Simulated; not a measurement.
# Si3H7O2Cl at 10 levels of theory: results, times and hardware

Si3H7O2Cl (SMILES [SiH3]O[SiH](Cl)O[SiH3]) has 13 atoms, and is taken here as neutral and with spin multiplicity 1. A run at the CCSD(T)/def2-TZVPP level (328 basis functions) needed 4.3 s, on one NVIDIA H100 GPU and 2 threads of an AMD EPYC 7R13 (Zen 3). Every run below took under five minutes.

Neighbour distances: Si–Cl 2.05 Å, Si–O 1.61 to 1.64 Å, Si–H 1.47 to 1.49 Å. Single points, computed with an electronic-structure code. Each run used one NVIDIA H100 GPU and 2 threads of an AMD EPYC 7R13 (Zen 3).

| Method | Basis | Energy (hartree) | Correlation energy (hartree) | HOMO–LUMO gap (eV) | Dipole (D) | Wall time | Notes |
| --- | --- | --- | --- | --- | --- | --- | --- |
| PBE-D4 | def2-TZVPP (328 functions) | −1482.87309 | – | 6.56 | 0.89 | 2.5 s | also forces |
| r²SCAN-D4 | def2-TZVPP (328 functions) | −1483.50388 | – | 7.33 | 0.92 | 2.9 s | also forces |
| PBE0-D4 | def2-TZVPP (328 functions) | −1483.00595 | – | 8.88 | – | 2.1 s |  |
| ωB97M-V | def2-TZVPP (328 functions) | −1483.54827 | – | 12.84 | 0.91 | 3.5 s | also forces |
| ωB97X-V | def2-TZVPP (328 functions) | −1483.43085 | – | 13.31 | – | 2.4 s |  |
| B2PLYP | def2-TZVPP (328 functions) | −1483.09907 | – | – | – | 3.6 s | 22 frozen orbitals |
| MP2 | def2-QZVPP (604 functions) | −1481.63633 | −1.10539 | – | – | 3.6 s | 22 frozen orbitals |
| CCSD(T) | def2-TZVPP (328 functions) | −1481.60425 | −1.12273 | – | – | 4.3 s | 22 frozen orbitals |

No ratio to PBE-D4/def2-TZVPP is drawn for the higher levels, because of different settings or a GPU on a shared host.

Neighbour distances at the start: Si–Cl 2.13 Å, Si–O 1.68 Å, Si–H 1.46 Å. Geometry optimisations, run with an electronic-structure code. Settings: STO-3G (53 functions).

| Method | Energy (hartree) | Dipole (D) | Wall time | Hardware |
| --- | --- | --- | --- | --- |
| r²SCAN | −1466.18488 | 2.49 | 97 s | 1 thread, Intel Xeon Platinum 8488C (Sapphire Rapids) |
| PBE0 | −1465.67270 | 2.87 | 1.8 min | 1 thread, Arm Neoverse V1 |

No cost ratio is given, since the runs differ in hardware.

The CCSD(T)/def2-TZVPP run was launched with `dft run in.yaml --threads 2 --pin off --events-out ev --progress --plain --max-ram 22528MiB --backend cuda --devices 0, --max-vram 18GiB`.

Times are wall-clock times, each measured once on a shared host, where other jobs can slow it. Other jobs may have used the GPU too. The program was a development build of December 2026, and later builds may differ in speed. Unless noted, its times include a search for a lower state from other starts. The results hold for the settings shown, and need not be converged.
